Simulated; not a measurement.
# How long does r²SCAN take for Ru20H?

The system is a slab of composition Ru20H. A run at the r²SCAN level (21 atoms, 8×8×1 k mesh) finished in 53 s, on 4 threads of an Arm Neoverse V2. Every run below took under a minute.

Cell: 21 atoms, edges of 5.412, 5.412 and 24.564 Å, angles of 90°, 90° and 60°. Single points with forces, run with an electronic-structure code. Settings: an 8×8×1 k mesh; no spin polarisation. Each run used 4 threads of an Arm Neoverse V2.
- PBE-D3(BJ) (plane waves to 420 eV with PAW): 32 s; no gap, largest force 0.739 eV/Å
- RPBE (plane waves to 420 eV with PAW): 27 s; no gap, largest force 0.662 eV/Å
- r²SCAN (plane waves to 500 eV with PAW): 53 s; no gap, largest force 0.894 eV/Å

No ratio to PBE-D3(BJ) is drawn for r²SCAN, since the runs differ in settings. The forces show that the atoms are well away from equilibrium.

The r²SCAN run was launched with `dft run input.yaml --threads 4 --pin off --max-ram 12288MiB --backend cpu --events-out ev --progress --plain --runs-dir out`.

Each time is the wall time of a single run on a shared host, where other jobs can slow it. The times of the program are those of a development build of December 2026. The results hold for the settings shown, and need not be converged.
